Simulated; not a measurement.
# In2H4O2F2: results and run times by method

In2H4O2F2 has 10 atoms, and is taken here as neutral and with spin multiplicity 1. A run at the CCSD(T)/def2-SVP level (128 basis functions) took 61 s, on 2 threads of an Arm Neoverse V2. Every run below took under five minutes.

Neighbour distances include: In–In 3.44 Å, In–F 2.06 to 2.35 Å, In–O 2.04 to 2.45 Å, In–H 1.70 Å. Single points, run with an electronic-structure code. Settings: core potential. Each run used 2 threads of an Arm Neoverse V2.

| Method | Basis | Energy (hartree) | Correlation energy (hartree) | Wall time | Notes |
| --- | --- | --- | --- | --- | --- |
| MP2 | def2-TZVPP (280 functions) | −731.27454 | −1.58766 | 14 s | 12 frozen orbitals |
| CCSD(T) | def2-SVP (128 functions) | −730.22809 | −0.99302 | 61 s | 12 frozen orbitals |

No cost ratio is given, since the runs differ in settings.

The CCSD(T)/def2-SVP run was launched with `dft run input.yaml --threads 2 --pin off --max-ram 6090MiB --events-out events.jsonl --progress --plain --runs-dir runs`.

Each time is the wall time of a single run on a host shared with other jobs, which makes it rough. The times of the program are those of a development build of December 2026. Unless noted, its times include a search for a lower state from other starts. Results belong to these settings; their convergence is not shown here.
